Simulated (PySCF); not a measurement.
# How long does PBE0 take for C5H4N?

C5H4N (SMILES C#CC(C)=C=[N-]) has 10 atoms, and is taken here with a charge of −1 and with spin multiplicity 1. An NMR calculation at the PBE0/pcSseg-1 level (122 basis functions) finished in 21 s in PySCF, on 1 thread of an Intel Xeon at 2.5 GHz. Every run below took under a minute.

Neighbour distances: C–N 1.18 Å, C–C 1.25 to 1.51 Å, C–H 1.08 to 1.11 Å. NMR calculation, run with PySCF 2.14.0 (with in-house routines). Settings: pcSseg-1 (122 functions); density fitting. PBE0 took 21 s on 1 thread of an Intel Xeon at 2.5 GHz. Result: mean C shielding 103.4 ppm, mean H shielding 29.03 ppm, HOMO–LUMO gap 5.36 eV.

The geometry is the same as above. Single point, computed with PySCF 2.14.0 (with in-house routines). Settings: ma-def2-SVP (128 functions); density fitting. M06-2X took 23 s on 1 thread of an Intel Xeon at 2.5 GHz. Result: energy −247.34660 hartree, HOMO–LUMO gap 4.86 eV.

Each time is the wall time of a single run on a host shared with other jobs, which makes it rough. Results belong to these settings; their convergence is not shown here.
